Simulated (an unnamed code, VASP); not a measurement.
# What PBE and HSE06 cost for Sb4

The system is a slab of composition Sb4. A run at the HSE06 level (4 atoms, 4×4×1 k mesh) needed 60 s in the unnamed code, on one NVIDIA H100 GPU and 2 threads of an AMD EPYC 7R13 (Zen 3).

Cell: 4 atoms, edges of 5.129, 4.240 and 29.022 Å, angles of 90°. Single points with forces and stress, run with the unnamed code. Settings: no spin polarisation.

| Method | Basis | k mesh | Gap (eV) | Largest force (eV/Å) | Wall time | Hardware | Notes |
| --- | --- | --- | --- | --- | --- | --- | --- |
| PBE | PAW, 420 eV | 4×4×1 | 0.70 | 0.245 | 12 s | 4 threads, Arm Neoverse N1 | also fields on a grid |
| r²SCAN | PAW, 500 eV | 6×6×1 | 0.68 | 0.005 | 23 s | 2 threads, AMD EPYC 7R13 (Zen 3) | also bands on a path |
| HSE06 | PAW, 420 eV | 4×4×1 | 1.18 | 0.135 | 60 s | 1 × NVIDIA H100 + 2 threads, AMD EPYC 7R13 (Zen 3) | also bands on a path |
| PBE0 | PAW, 420 eV | 4×4×1 | 1.84 | 0.146 | 56 s | 1 × NVIDIA H100 + 2 threads, AMD EPYC 7R13 (Zen 3) | also bands on a path |

No ratio to PBE is drawn for r²SCAN, HSE06 or PBE0, since the runs differ in hardware and settings. From PBE to HSE06 the gap goes from 0.70 to 1.18 eV.

The cell is the same as above. Single points with forces and stress, run with VASP 6.6.1. Settings: plane waves to 520 eV with PAW (Sb); no spin polarisation.

| Method | k mesh | Gap (eV) | Largest force (eV/Å) |
| --- | --- | --- | --- |
| PBE | 6×6×1 | – | 0.307 |
| r²SCAN | 6×6×1 | 0.66 | 0.067 |
| PBE0 | 4×4×1 | 1.87 | 0.251 |

The starting cell is the same as above. Relaxation of the atoms and part of the cell, computed with the unnamed code. Further output: fields on a grid. Settings: plane waves to 420 eV with PAW; a 4×4×1 k mesh; no spin polarisation. HSE06 took 3.1 min on one NVIDIA H100 GPU and 2 threads of an AMD EPYC 7R13 (Zen 3). Result: gap 1.05 eV.

Another structure of this composition, at the start: 4 atoms, edges of 4.197, 4.197 and 30.940 Å, angles of 90°, 90° and 120°. Relaxations of the atoms and part of the cell, run with the unnamed code. Settings: a 9×9×1 k mesh; no spin polarisation. Hardware for each run: 2 threads of an Intel Xeon at 2.3 GHz.

| Method | Basis | Gap (eV) | Wall time |
| --- | --- | --- | --- |
| PBE | PAW (an earlier set), 420 eV | 0.24 | 1.9 min |
| r²SCAN-D3(BJ) | PAW (an earlier set), 500 eV | 0.41 | 5.1 min |

No cost ratio is given, since the runs differ in settings.

The r²SCAN-D3(BJ) run was launched with `dft run input.yaml --threads 2 --pin off --max-ram 4096MiB --backend cpu --events-out ev --progress --plain --runs-dir out`.

Times are wall-clock times, each measured once on a shared host, where other jobs can slow it. Other jobs may have used the GPU too. The unnamed code was a development build of December 2026, and later builds may differ in speed. Gaps lie between the cell's highest filled and lowest empty level on the k mesh. Results belong to these settings; their convergence is not shown here.
